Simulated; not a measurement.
# The cost of calculations on C7H5O

C7H5O (SMILES C#Cc1cc[o+]cc1) has 13 atoms, and is taken here with a charge of +1 and with spin multiplicity 1. A run at the CCSD(T)/def2-SVP level (137 basis functions) needed 28 s, on 4 threads of an Arm Neoverse V1. Every run below took under a minute.

Neighbour distances: C–O 1.34 Å, C–C 1.23 to 1.43 Å, C–H 1.09 to 1.10 Å. Single points, run with an electronic-structure code. Each run used 4 threads of an Arm Neoverse V1.
- MP2 (def2-TZVPP, 318 functions; 8 frozen orbitals): 10 s; energy −343.92776 hartree, correlation energy −1.28444 hartree
- CCSD(T) (def2-SVP, 137 functions; 8 frozen orbitals): 28 s; energy −343.40422 hartree, correlation energy −1.14727 hartree

No ratio is drawn from the two times, since the runs differ in settings.

Another geometry was used too. Neighbour distances: C–O 1.31 Å, C–C 1.21 to 1.41 Å, C–H 1.05 to 1.08 Å. Single point, run with an electronic-structure code. Settings: def2-SVP (137 functions); no search from other starts. r²SCAN-D4 took 2.0 s on 4 threads of an Arm Neoverse V1. Result: energy −344.16801 hartree.

The CCSD(T)/def2-SVP run was launched with `dft run input.yaml --threads 4 --pin off --max-ram 7830MiB --events-out events.jsonl --progress --plain --runs-dir runs`.

Each time is the wall time of a single run on a host shared with other jobs, which makes it rough. The times of the program are those of a development build of December 2026. Unless noted, its times include a search for a lower state from other starts. Results belong to these settings; their convergence is not shown here.
